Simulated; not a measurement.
# What PBE and CCSD(T) cost for Ti2S2

Ti2S2 has 4 atoms, and is taken here with a charge of +1 and with spin multiplicity 2. A run at the CCSD(T)/def2-TZVP level (164 basis functions) needed 4.8 min, on 4 threads of an Arm Neoverse V2, building on an earlier run. Every run below took under five minutes.

Neighbour distances: Ti–Ti 2.36 Å, Ti–S 2.25 Å. Single points, computed with an electronic-structure code. Settings: unrestricted; no search from other starts. Each one ran with 4 threads of an Arm Neoverse V2.

| Method | Basis | Energy (hartree) | Correlation energy (hartree) | Wall time | Notes |
| --- | --- | --- | --- | --- | --- |
| PBE-D4 | def2-TZVP (164 functions) | −2494.45120 | – | 6.5 s | started from an earlier run; also forces |
| r²SCAN-D4 | def2-TZVP (164 functions) | −2495.09547 | – | 37 s | started from an earlier run |
| HF | def2-TZVP (164 functions) | −2491.78987 | – | 6.5 s | started from an earlier run |
| B3LYP-D4 | 6-31G (80 functions) | −2495.01539 | – | 8.0 s |  |
| HSE06-D4 | def2-TZVP (164 functions) | −2494.48022 | – | 20 s | started from an earlier run |
| PBE0-D4 | def2-TZVP (164 functions) | −2494.51008 | – | 25 s | started from an earlier run |
| RPA@PBE | def2-TZVP (164 functions) | −2493.25783 | −1.69984 | 7.5 s | 20 frozen orbitals; started from an earlier run |
| CCSD(T) | def2-TZVP (164 functions) | −2492.86868 | −1.07881 | 4.8 min | 20 frozen orbitals; started from an earlier run |

No ratio to PBE-D4/def2-TZVP is drawn for the higher levels, since the runs differ in settings. ⟨S²⟩ of the unrestricted determinant reaches 1.71, against 0.75 for a pure spin state. The T1 diagnostic reaches 0.080, so coupled cluster is less dependable here than usual.

The CCSD(T)/def2-TZVP run was launched with `dft run in.yaml --threads 4 --pin off --events-out ev --progress --plain --max-ram 4787MiB`.

Each time is the wall time of a single run on a shared host, where other jobs can slow it. The program was a development build of December 2026, and later builds may differ in speed. The results hold for the settings shown, and need not be converged.
